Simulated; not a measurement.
# How long does CCSD(T) take for CH6AlNO?

CH6AlNO (SMILES OC[NH][AlH2]) has 10 atoms, and is taken here as neutral and with spin multiplicity 1. A run at the CCSD(T)/def2-TZVPP level (219 basis functions) took 79 s, on 2 threads of an AMD EPYC 7R32. Every run below took under five minutes.

Neighbour distances include: Al–N 1.78 Å, C–O 1.41 Å, C–N 1.43 Å, Al–H 1.58 Å. Single points, computed with an electronic-structure code. Hardware for each run: 2 threads of an AMD EPYC 7R32.

| Method | Basis | Energy (hartree) | Correlation energy (hartree) | HOMO–LUMO gap (eV) | Dipole (D) | Wall time | Notes |
| --- | --- | --- | --- | --- | --- | --- | --- |
| LDA | def2-TZVPP (219 functions) | −411.77864 | – | 4.30 | – | 1.4 s |  |
| revPBE-D4 | def2-TZVPP (219 functions) | −414.12279 | – | 4.38 | – | 2.2 s |  |
| B97M-V | def2-TZVPP (219 functions) | −414.12711 | – | 4.83 | – | 9.0 s |  |
| r²SCAN-D4 | def2-TZVPP (219 functions) | −414.09241 | – | 4.95 | 0.73 | 4.7 s | also forces |
| HSE06-D4 | def2-TZVPP (219 functions) | −413.89225 | – | 5.68 | – | 3.3 s |  |
| LC-ωPBE | def2-TZVPP (219 functions) | −414.03066 | – | 11.21 | – | 2.8 s |  |
| PBE0-D4 | def2-TZVPP (219 functions) | −413.90755 | – | 6.45 | – | 3.0 s |  |
| PBE-QIDH | def2-TZVPP (219 functions) | −413.79247 | – | – | – | 6.0 s | 8 frozen orbitals |
| MP2 | def2-QZVPP (421 functions) | −413.46368 | −0.76191 | – | – | 22 s | 8 frozen orbitals |
| RPA@PBE | def2-TZVPP (219 functions) | −413.80603 | −1.16820 | – | – | 7.5 s | 8 frozen orbitals |
| CCSD(T) | def2-TZVPP (219 functions) | −413.45589 | −0.76982 | – | – | 79 s | 8 frozen orbitals |

With matching settings and hardware, PBE-QIDH/def2-TZVPP took about 4.5 times as long as LDA/def2-TZVPP, RPA@PBE/def2-TZVPP about 5.6 times and CCSD(T)/def2-TZVPP about 58 times. No ratio to LDA/def2-TZVPP is drawn for r²SCAN-D4/def2-TZVPP or MP2/def2-QZVPP, since the runs differ in settings.

The CCSD(T)/def2-TZVPP run was launched with `dft run in.yaml --threads 2 --pin off --events-out ev --progress --plain --max-ram 4352MiB`.

Each time is the wall time of a single run on a shared host, where other jobs can slow it. The times of the program are those of a development build of December 2026. Unless noted, its times include a search for a lower state from other starts. Results belong to these settings; their convergence is not shown here.
